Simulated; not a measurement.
# How long does CCSD(T) take for C4H8BrNSi?

C4H8BrNSi (SMILES CC(C)(C#N)[SiH2]Br) has 15 atoms, and is taken here as neutral and with spin multiplicity 1. A run at the CCSD(T)/def2-SVP level (160 basis functions) needed 57 s, on 4 threads of an Arm Neoverse V1. Every run below took under a minute.

Neighbour distances include: Si–Br 2.25 Å, Si–C 1.93 Å, C–N 1.17 Å, C–C 1.46 to 1.55 Å. Single points, computed with an electronic-structure code. Each one ran with 4 threads of an Arm Neoverse V1.

| Method | Basis | Energy (hartree) | Correlation energy (hartree) | HOMO–LUMO gap (eV) | Dipole (D) | Wall time | Notes |
| --- | --- | --- | --- | --- | --- | --- | --- |
| PBE0 | def2-SVPD (229 functions) | −3074.45812 | – | 7.60 | 2.78 | 8.4 s | also forces |
| MP2 | def2-TZVPP (357 functions) | −3073.32280 | −1.26248 | – | – | 14 s | 19 frozen orbitals |
| CCSD(T) | def2-SVP (160 functions) | −3072.54120 | −1.13397 | – | – | 57 s | 19 frozen orbitals |

No ratio to PBE0/def2-SVPD is drawn for MP2/def2-TZVPP or CCSD(T)/def2-SVP, since the runs differ in settings.

Another geometry was used too. Neighbour distances include: Si–Br 2.22 Å, Si–C 1.92 Å, C–N 1.14 Å, C–C 1.44 to 1.53 Å. Single point, computed with an electronic-structure code. Settings: def2-SVP (160 functions); no search from other starts. r²SCAN-D4 took 2.8 s on 4 threads of an Arm Neoverse V1. Result: energy −3074.95397 hartree.

The CCSD(T)/def2-SVP run was launched with `dft run input.yaml --threads 4 --pin off --max-ram 7830MiB --events-out events.jsonl --progress --plain --runs-dir runs`.

Times are wall-clock times, each measured once on a shared host, where other jobs can slow it. The times of the program are those of a development build of December 2026. Unless noted, its times include a search for a lower state from other starts. The results hold for the settings shown, and need not be converged.
